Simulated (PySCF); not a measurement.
Timings for C4H6N: ωB97X and PBE0

C4H6N (SMILES C#CC[N-]C) has 11 atoms, and is taken here with a charge of −1 and with spin multiplicity 1. An NMR calculation at the PBE0/pcSseg-1 level (115 basis functions) finished in 12 s in PySCF, on 1 thread of an Arm Neoverse N1.

Neighbour distances: C–N 1.41 Å, C–C 1.24 to 1.51 Å, C–H 1.08 to 1.16 Å. NMR calculation, run with PySCF 2.14.0 (with in-house routines). Settings: pcSseg-1 (115 functions); density fitting. PBE0 took 12 s on 1 thread of an Arm Neoverse N1. Result: mean C shielding 113.1 ppm, mean H shielding 27.83 ppm, HOMO–LUMO gap 4.63 eV.

The geometry is the same as above. Single point, computed with PySCF 2.14.0 (with in-house routines). Settings: ma-def2-SVP (120 functions); density fitting; continuum solvent, dichloromethane. ωB97X-D3(BJ) took 8.6 s on 1 thread of an Arm Neoverse N1. Result: energy −210.70589 hartree, HOMO–LUMO gap 8.22 eV.

Each time is the wall time of a single run on a host shared with other jobs, which makes it rough. Results belong to these settings; their convergence is not shown here.
